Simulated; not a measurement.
# Timings for C4H6O: PBE, CCSD(T) and more

C4H6O (SMILES CC#COC) has 11 atoms, and is taken here as neutral and with spin multiplicity 1. A run at the CCSD(T)/def2-TZVPP level (239 basis functions) finished in 1.9 min, on 4 threads of an Arm Neoverse V2.

Neighbour distances: C–O 1.30 to 1.43 Å, C–C 1.20 to 1.45 Å, C–H 1.09 Å. Single points, run with an electronic-structure code. Hardware for each run: 4 threads of an Arm Neoverse V2.

| Method | Basis | Energy (hartree) | Correlation energy (hartree) | HOMO–LUMO gap (eV) | Dipole (D) | Wall time | Notes |
| --- | --- | --- | --- | --- | --- | --- | --- |
| PBE-D4 | def2-TZVPP (239 functions) | −230.97136 | – | 5.71 | 1.48 | 1.9 s | also forces |
| r²SCAN-D4 | def2-TZVPP (239 functions) | −231.12011 | – | 6.47 | 1.54 | 3.3 s | also forces |
| B3LYP-D4 | def2-TZVPP (239 functions) | −231.27483 | – | 7.22 | 1.55 | 3.0 s | also forces |
| PBE0-D4 | def2-TZVPP (239 functions) | −230.98605 | – | 7.80 | – | 2.0 s |  |
| ωB97X-V | def2-TZVPP (239 functions) | −231.18134 | – | 12.00 | – | 5.5 s |  |
| B2PLYP | def2-TZVPP (239 functions) | −231.06458 | – | – | – | 4.0 s | 5 frozen orbitals |
| MP2 | def2-QZVPP (465 functions) | −230.77864 | −0.94018 | – | – | 17 s | 5 frozen orbitals |
| CCSD(T) | def2-TZVPP (239 functions) | −230.77850 | −0.95037 | – | – | 1.9 min | 5 frozen orbitals |

At the same numerical settings on the same kind of machine, r²SCAN-D4/def2-TZVPP took about 1.8 times as long as PBE-D4/def2-TZVPP, and B3LYP-D4/def2-TZVPP about 1.6 times. No ratio to PBE-D4/def2-TZVPP is drawn for the other higher levels, since the runs differ in settings.

The CCSD(T)/def2-TZVPP run was launched with `dft run in.yaml --threads 4 --pin off --events-out ev --progress --plain --max-ram 10444MiB`.

Times are wall-clock times, each measured once on a host shared with other jobs, which makes it rough. The program was a development build of December 2026, and later builds may differ in speed. Unless noted, its times include a search for a lower state from other starts. The results hold for the settings shown, and need not be converged.
